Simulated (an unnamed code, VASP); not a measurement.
# CsLi2I3 at 2 levels of theory: results, times and hardware

The system is a crystal of composition CsLi2I3. A relaxation of cell and atoms at the r²SCAN+rVV10 level (6 atoms, 4×4×6 k mesh) took 4.2 min in the unnamed code, on 2 threads of an Arm Neoverse V1.

Starting cell: 6 atoms, space group Cmmm, edges of 10.296, 10.296 and 4.148 Å, angles of 90°, 90° and 143.8°, 43.30 Å³ per atom. Relaxation of cell and atoms, run with the unnamed code. Settings: plane waves to 500 eV with PAW; a 4×4×6 k mesh; no spin polarisation. r²SCAN+rVV10 took 4.2 min on 2 threads of an Arm Neoverse V1. Result: relaxed volume 43.67 Å³/atom, gap 2.16 eV.

The cell is the same as at the start above. Single point with forces, stress and fields on a grid, computed with VASP 6.6.1. Settings: plane waves to 750 eV with PAW (Cs_sv, I, Li_sv); a 4×4×4 k mesh; no spin polarisation. PBEsol result: gap 1.70 eV, pressure 0.0 GPa.

The r²SCAN+rVV10 run was launched with `dft run input.yaml --threads 2 --pin off --max-ram 2211MiB --backend cpu --events-out ev --progress --plain --runs-dir out`.

Times are wall-clock times, each measured once on a host shared with other jobs, which makes it rough. The unnamed code was a development build of December 2026, and later builds may differ in speed. Gaps are read on the k mesh, which can miss the band edges. The results hold for the settings shown, and need not be converged.
